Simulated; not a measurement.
# What HF and r²SCAN cost for AlGeH2BrF2

AlGeH2BrF2 has 7 atoms, and is taken here as neutral and with spin multiplicity 1. A run at the r²SCAN-D4/def2-SVP level (120 basis functions) took 2.5 s, on 2 threads of an Intel Xeon Platinum 8259CL (Cascade Lake).

Neighbour distances include: Ge–Br 2.30 Å, Al–Ge 2.95 Å, Ge–F 2.21 Å, Al–F 1.65 to 1.77 Å. Single points, computed with an electronic-structure code. Each one ran with 2 threads of an Intel Xeon Platinum 8259CL (Cascade Lake).
- r²SCAN-D4 (def2-SVP, 120 functions; no search from other starts): 2.5 s; energy −5093.72353 hartree, HOMO–LUMO gap 4.01 eV
- HF (STO-3G, 57 functions): 0.60 s; energy −5032.75129 hartree

No cost ratio is given, since the runs differ in settings.

The r²SCAN-D4/def2-SVP run was launched with `dft run input.yaml --threads 2 --pin off --max-ram 4350MiB --events-out events.jsonl --progress --plain --runs-dir runs`.

Each time is the wall time of a single run on a host shared with other jobs, which makes it rough. The times of the program are those of a development build of December 2026. Unless noted, its times include a search for a lower state from other starts. Results belong to these settings; their convergence is not shown here.
